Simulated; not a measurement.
# How long does B3LYP take for BH4OF?

BH4OF has 7 atoms, and is taken here as neutral and with spin multiplicity 1. A geometry optimisation at the B3LYP/def2-SVP level (62 basis functions) finished in 31 s, on 1 thread of an Arm Neoverse V1.

Neighbour distances at the start: B–F 1.32 Å, O–H 0.97 to 0.99 Å, B–H 1.20 Å. No bond of normal length joins BH2F and H2O, which come within 1.87 Å. Geometry optimisation, run with an electronic-structure code. Settings: def2-SVP (62 functions). B3LYP took 31 s on 1 thread of an Arm Neoverse V1. Result: energy −202.21439 hartree, dipole 4.25 D.

Neighbour distances at the start: B–F 1.34 Å, O–H 0.98 to 0.99 Å, B–H 1.21 Å. No bond of normal length joins BH2F and H2O, which come within 1.87 Å. Geometry optimisation, computed with an electronic-structure code. Settings: def2-SVP (62 functions). PBE took 20 s on 1 thread of an Intel Xeon Platinum 8488C (Sapphire Rapids). Result: energy −201.98012 hartree, dipole 4.26 D.

The B3LYP run was launched with `dft run input.yaml --threads 1 --pin off --max-ram 2048MiB --backend cpu --events-out ev --progress --plain --runs-dir out`.

Each time is the wall time of a single run on a shared host, where other jobs can slow it. The program was a development build of December 2026, and later builds may differ in speed. Unless noted, its times include a search for a lower state from other starts. Results belong to these settings; their convergence is not shown here.
